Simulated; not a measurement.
# The cost of calculations on Ge2SiH6

Ge2SiH6 (SMILES [GeH][SiH2][GeH3]) has 9 atoms, and is taken here as neutral and with spin multiplicity 3, which need not be its ground state. A run at the r²SCAN-D4/def2-SVP level (112 basis functions) needed 2.1 s, on 2 threads of an Intel Xeon 6975P-C (Granite Rapids). Every run below took under ten seconds.

Neighbour distances: Ge–Si 2.34 to 2.35 Å, Ge–H 1.50 to 1.60 Å, Si–H 1.48 Å. Single points, run with an electronic-structure code. Settings: unrestricted. Hardware for each run: 2 threads of an Intel Xeon 6975P-C (Granite Rapids).
- r²SCAN-D4 (def2-SVP, 112 functions; no search from other starts): 2.1 s; energy −4446.37517 hartree
- HF (STO-3G, 51 functions): 0.36 s; energy −4392.55778 hartree

No ratio is drawn from the two times, since the runs differ in settings.

The r²SCAN-D4/def2-SVP run was launched with `dft run input.yaml --threads 2 --pin off --max-ram 4350MiB --events-out events.jsonl --progress --plain --runs-dir runs`.

Each time is the wall time of a single run on a shared host, where other jobs can slow it. The program was a development build of December 2026, and later builds may differ in speed. Unless noted, its times include a search for a lower state from other starts. Results belong to these settings; their convergence is not shown here.
